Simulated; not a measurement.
Timings for AlBNH2F2: HF and r²SCAN

AlBNH2F2 (SMILES FB=[NH+][AlH][F]) has 7 atoms, and is taken here with a charge of +1 and with spin multiplicity 1. A run at the r²SCAN-D4/def2-SVP level (84 basis functions) needed 2.3 s, on 1 thread of an Arm Neoverse V2. Every run below took under ten seconds.

Neighbour distances include: Al–F 1.62 Å, Al–N 1.96 Å, B–F 1.24 Å, B–N 1.31 Å. Single points, run with an electronic-structure code. Each run used 1 thread of an Arm Neoverse V2.

Method     Basis                    Energy (hartree)  HOMO–LUMO gap (eV)  Wall time  Notes
r²SCAN-D4  def2-SVP (84 functions)  −522.35118        6.80                2.3 s      no search from other starts
HF         STO-3G (31 functions)    −514.36251        –                   0.18 s

No cost ratio is given, since the runs differ in settings.

The r²SCAN-D4/def2-SVP run was launched with:
    dft run input.yaml --threads 1 --pin off --max-ram 2610MiB --events-out events.jsonl --progress --plain --runs-dir runs

Each time is the wall time of a single run on a shared host, where other jobs can slow it. The times of the program are those of a development build of December 2026. Unless noted, its times include a search for a lower state from other starts. Results belong to these settings; their convergence is not shown here.
